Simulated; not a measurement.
# Cu4S4: results and run times by method

Cu4S4 has 8 atoms, and is taken here with a charge of +1 and with spin multiplicity 2. A run at the PBE0-D4/def2-SVP level (196 basis functions) took 40 s, on 4 threads of an Arm Neoverse V2. Every run below took under a minute.

Neighbour distances: Cu–Cu 2.48 to 2.74 Å, Cu–S 2.17 to 2.68 Å, S–S 2.20 Å. Single points, run with an electronic-structure code. Settings: def2-SVP (196 functions); unrestricted; no search from other starts. Each one ran with 4 threads of an Arm Neoverse V2.

| Method | Energy (hartree) | Wall time | Notes |
| --- | --- | --- | --- |
| BLYP-D4 | −8153.80517 | 41 s | started from an earlier run |
| PBE-D4 | −8151.78161 | 45 s | started from an earlier run |
| PBE0-D4 | −8151.86724 | 40 s |  |

No ratio to PBE-D4 is drawn for PBE0-D4, since the runs differ in settings. ⟨S²⟩ of the unrestricted determinant reaches 1.51, against 0.75 for a pure spin state.

The PBE0-D4 run was launched with `dft run in.yaml --threads 4 --pin off --events-out ev --progress --plain --max-ram 4787MiB`.

Each time is the wall time of a single run on a host shared with other jobs, which makes it rough. The times of the program are those of a development build of December 2026. Results belong to these settings; their convergence is not shown here.
